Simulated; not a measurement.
# CH5AlFNO: results and run times by method

CH5AlFNO (SMILES C[O][Al]([NH2])[F]) has 10 atoms, and is taken here as neutral and with spin multiplicity 1. A geometry optimisation at the PBE0-D4/def2-TZVP level (191 basis functions) needed 3.6 min, on 1 thread of an Arm Neoverse N1. Every run below took under five minutes.

Neighbour distances at the start include: Al–F 1.68 Å, Al–O 1.70 Å, Al–N 1.77 Å, C–O 1.40 Å. Geometry optimisations, computed with an electronic-structure code. Settings: def2-TZVP (191 functions).

| Method | Energy (hartree) | Dipole (D) | Wall time | Hardware |
| --- | --- | --- | --- | --- |
| PBE-D4 | −513.22108 | 1.25 | 74 s | 1 thread, Arm Neoverse V2 |
| PBE0-D4 | −513.25238 | 1.27 | 3.6 min | 1 thread, Arm Neoverse N1 |

No cost ratio is given, since the runs differ in hardware.

The PBE0-D4 run was launched with `dft run input.yaml --threads 1 --pin off --max-ram 2560MiB --backend cpu --events-out ev --progress --plain --runs-dir out`.

Times are wall-clock times, each measured once on a host shared with other jobs, which makes it rough. The times of the program are those of a development build of December 2026. Unless noted, its times include a search for a lower state from other starts. The results hold for the settings shown, and need not be converged.
